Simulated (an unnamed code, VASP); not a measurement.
# AgZn: PBEsol and HSE06

The system is a crystal of composition AgZn. A run at the HSE06 level (2 atoms, 10×10×6 k mesh) needed 22 min in the unnamed code, on 2 threads of an Arm Neoverse N1.

Cell: 2 atoms, space group P-6m2, edges of 2.920, 2.920 and 4.446 Å, angles of 90°, 90° and 60°, 16.42 Å³ per atom. Single point with forces, stress, bands on a path, DOS, populations and fields on a grid, run with the unnamed code. Settings: plane waves to 420 eV with PAW; a 10×10×6 k mesh; no spin polarisation. HSE06 took 22 min on 2 threads of an Arm Neoverse N1. Result: no gap, pressure −0.5 GPa.

The starting cell is the same as above. Relaxation of cell and atoms, computed with VASP 6.6.1. Settings: plane waves to 600 eV with PAW (Ag, Zn); a 16×16×10 k mesh; no spin polarisation; PBEsol. Result: relaxed volume 15.38 Å³/atom, no gap.

The HSE06 run was launched with `dft run input.yaml --threads 2 --pin off --max-ram 5120MiB --backend cpu --events-out ev --progress --plain --runs-dir out`.

Times are wall-clock times, each measured once on a host shared with other jobs, which makes it rough. The times of the unnamed code are those of a development build of December 2026. The results hold for the settings shown, and need not be converged.
